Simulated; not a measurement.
# C5H7Cl3: results and run times by method

C5H7Cl3 (SMILES CC(Cl)C=CC(Cl)Cl) has 15 atoms, and is taken here as neutral and with spin multiplicity 1. A run at the r²SCAN-D4/def2-SVP level (159 basis functions) finished in 1.9 s, on 4 threads of an Arm Neoverse V2. Every run below took under ten seconds.

Neighbour distances: C–Cl 1.78 to 1.81 Å, C–C 1.33 to 1.52 Å, C–H 1.08 to 1.09 Å. Single points, computed with an electronic-structure code. Each one ran with 4 threads of an Arm Neoverse V2.
- r²SCAN-D4 (def2-SVP, 159 functions; no search from other starts): 1.9 s; energy −1574.54348 hartree
- HF (STO-3G, 59 functions): 0.22 s; energy −1554.81032 hartree

No ratio is drawn from the two times, since the runs differ in settings.

The r²SCAN-D4/def2-SVP run was launched with `dft run input.yaml --threads 4 --pin off --max-ram 7830MiB --events-out events.jsonl --progress --plain --runs-dir runs`.

Each time is the wall time of a single run on a shared host, where other jobs can slow it. The program was a development build of December 2026, and later builds may differ in speed. Unless noted, its times include a search for a lower state from other starts. The results hold for the settings shown, and need not be converged.
